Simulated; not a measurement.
# The cost of calculations on SrMn2P2

The system is a crystal of composition SrMn2P2. A run at the r²SCANh level (5 atoms, 6×6×4 k mesh) took 5.3 min, on 4 threads of an Arm Neoverse V1. Every run below took under ten minutes.

Cell: 5 atoms, space group P-3m1, edges of 3.914, 3.914 and 6.901 Å, angles of 90°, 90° and 120°, 18.31 Å³ per atom. Single points with forces, stress and populations, computed with an electronic-structure code. Settings: a 6×6×4 k mesh; spin-polarised. Hardware for each run: 4 threads of an Arm Neoverse V1.

| Method | Basis | Gap (eV) | Pressure (GPa) | Largest force (eV/Å) | Net moment (μB) | Wall time | Notes |
| --- | --- | --- | --- | --- | --- | --- | --- |
| PBE | PAW, 420 eV | none | 4.8 | 0.024 | 0.00 | 5.9 s | started from an earlier run; also fields on a grid |
| HF | PAW, 420 eV | 5.92 | 41.4 | 4.813 | 0.00 | 4.3 min | also DOS and fields on a grid |
| r²SCANh | PAW, 500 eV | none | 14.9 | 1.538 | 0.01 | 5.3 min | also DOS |

No ratio to PBE is drawn for r²SCANh, since the runs differ in settings.

The r²SCANh run was launched with `dft run input.yaml --threads 4 --pin off --max-ram 8192MiB --backend cpu --events-out ev --progress --plain --runs-dir out`.

Times are wall-clock times, each measured once on a shared host, where other jobs can slow it. The times of the program are those of a development build of December 2026. With spin, its times can include a search for a lower state. Gaps are read on the k mesh, which can miss the band edges. The results hold for the settings shown, and need not be converged.
